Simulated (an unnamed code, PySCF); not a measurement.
# The cost of calculations on HO2

HO2 has 3 atoms, and is taken here with a charge of +1 and with spin multiplicity 3, which need not be its ground state. A run at the CCSD(T)/def2-QZVPP level (144 basis functions) finished in 9.0 s in the unnamed code, on 4 threads of an Arm Neoverse V1.

Neighbour distances: O–O 1.31 Å, O–H 0.97 Å. Single points, run with the unnamed code. Settings: unrestricted.

| Method | Basis | Energy (hartree) | Correlation energy (hartree) | Wall time | Hardware | Notes |
| --- | --- | --- | --- | --- | --- | --- |
| LDA | cc-pVDZ (33 functions) | −149.41838 | – | 0.34 s | 1 thread, AMD EPYC 7R13 (Zen 3) |  |
| PBE | cc-pVDZ (33 functions) | −150.35936 | – | 0.37 s | 1 thread, AMD EPYC 7R13 (Zen 3) |  |
| r²SCAN | cc-pVDZ (33 functions) | −150.43358 | – | 0.88 s | 1 thread, AMD EPYC 7R13 (Zen 3) | also forces |
| HF | cc-pVDZ (33 functions) | −149.79722 | – | 0.15 s | 1 thread, AMD EPYC 7R13 (Zen 3) |  |
| B3LYP | cc-pVDZ (33 functions) | −150.49718 | – | 0.43 s | 1 thread, AMD EPYC 7R13 (Zen 3) |  |
| PBE0 | cc-pVDZ (33 functions) | −150.34335 | – | 0.52 s | 1 thread, AMD EPYC 7R13 (Zen 3) | also forces |
| ωB97M-V | cc-pVDZ (33 functions) | −150.45422 | – | 1.6 s | 1 thread, AMD EPYC 7R13 (Zen 3) | also forces |
| B2PLYP | cc-pVDZ (33 functions) | −150.37893 | – | 0.58 s | 1 thread, AMD EPYC 7R13 (Zen 3) | 2 frozen orbitals |
| RPA@PBE | cc-pVDZ (33 functions) | −150.30300 | −0.54015 | 0.46 s | 1 thread, AMD EPYC 7R13 (Zen 3) | 2 frozen orbitals |
| CCSD(T) | cc-pVDZ (33 functions) | −150.15745 | −0.36023 | 1.6 s | 1 thread, AMD EPYC 7R13 (Zen 3) | 2 frozen orbitals; also forces |
| CCSD(T) | def2-QZVPP (144 functions) | −150.33978 | −0.47657 | 9.0 s | 4 threads, Arm Neoverse V1 | 2 frozen orbitals |
| CCSDT(Q) | cc-pVDZ (33 functions) | −150.16017 | −0.36295 | 13 s | 1 thread, AMD EPYC 7R13 (Zen 3) | 2 frozen orbitals |
| CCSDTQ | cc-pVDZ (33 functions) | −150.15985 | −0.36263 | 71 s | 1 × NVIDIA H100 + 2 threads, AMD EPYC 7R13 (Zen 3) | 2 frozen orbitals |

No ratio to PBE/cc-pVDZ is drawn for the higher levels, because of different hardware or settings or searches for a lower state. CCSDTQ/cc-pVDZ lies 2.40 millihartree below CCSD(T)/cc-pVDZ. The T1 diagnostic reaches 0.045, so coupled cluster is less dependable here than usual.

Another geometry was used too. Neighbour distances: O–O 1.30 Å, O–H 0.98 Å. Single points, computed with PySCF 2.14.0 (with in-house routines). Settings: unrestricted.

| Method | Basis | Energy (hartree) | Correlation energy (hartree) | Hardware | Notes |
| --- | --- | --- | --- | --- | --- |
| LDA | aug-cc-pVTZ (115 functions) | −149.47938 | – | 1 thread, Arm Neoverse V1 | density fitting |
| r²SCAN-D3(BJ) | ma-def2-TZVP (76 functions) | −150.48916 | – | 1 thread, AMD EPYC 7B13 (Zen 3) | density fitting |
| HF | aug-cc-pVTZ (115 functions) | −149.85215 | – | 1 thread, Arm Neoverse V1 | density fitting |
| PBE0-D3(BJ) | ma-def2-TZVP (76 functions) | −150.39807 | – | 1 thread, Arm Neoverse V1 | density fitting |
| MP2 | aug-cc-pVTZ (115 functions) | −150.26868 | −0.41646 | 1 thread, Arm Neoverse V1 | 2 frozen orbitals |
| CCSD(T) | aug-cc-pVTZ (115 functions) | −150.30702 | −0.45480 | 1 thread, Arm Neoverse V1 | 2 frozen orbitals |

MP2/aug-cc-pVTZ gives 92 % of the correlation energy of CCSD(T)/aug-cc-pVTZ. The T1 diagnostic reaches 0.060, so coupled cluster is less dependable here than usual.

The CCSD(T)/def2-QZVPP run was launched with `dft run in.yaml --threads 4 --pin off --events-out ev --progress --plain --max-ram 9574MiB`.

Each time is the wall time of a single run on a shared host, where other jobs can slow it. Other jobs may have used the GPU too. The times of the unnamed code are those of a development build of December 2026. Unless noted, its times include a search for a lower state from other starts. Results belong to these settings; their convergence is not shown here.
